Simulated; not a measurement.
# GaBH2F2 at 2 levels of theory: results, times and hardware

GaBH2F2 (SMILES F[BH-](F)[GaH+]) has 6 atoms, and is taken here as neutral and with spin multiplicity 1. A run at the r²SCAN-D4/def2-SVP level (84 basis functions) needed 1.1 s, on 1 thread of an Intel Xeon 6975P-C (Granite Rapids). Every run below took under ten seconds.

Neighbour distances: Ga–B 2.49 Å, B–F 1.34 Å, Ga–H 1.84 Å, B–H 1.17 Å. Single points, run with an electronic-structure code. Each one ran with 1 thread of an Intel Xeon 6975P-C (Granite Rapids).

| Method | Basis | Energy (hartree) | HOMO–LUMO gap (eV) | Wall time | Notes |
| --- | --- | --- | --- | --- | --- |
| r²SCAN-D4 | def2-SVP (84 functions) | −2150.11473 | 2.91 | 1.1 s | no search from other starts |
| HF | STO-3G (35 functions) | −2122.44805 | – | 0.68 s |  |

No cost ratio is given, since the runs differ in settings.

The r²SCAN-D4/def2-SVP run was launched with `dft run input.yaml --threads 1 --pin off --max-ram 2610MiB --events-out events.jsonl --progress --plain --runs-dir runs`.

Each time is the wall time of a single run on a shared host, where other jobs can slow it. The program was a development build of December 2026, and later builds may differ in speed. Unless noted, its times include a search for a lower state from other starts. Results belong to these settings; their convergence is not shown here.
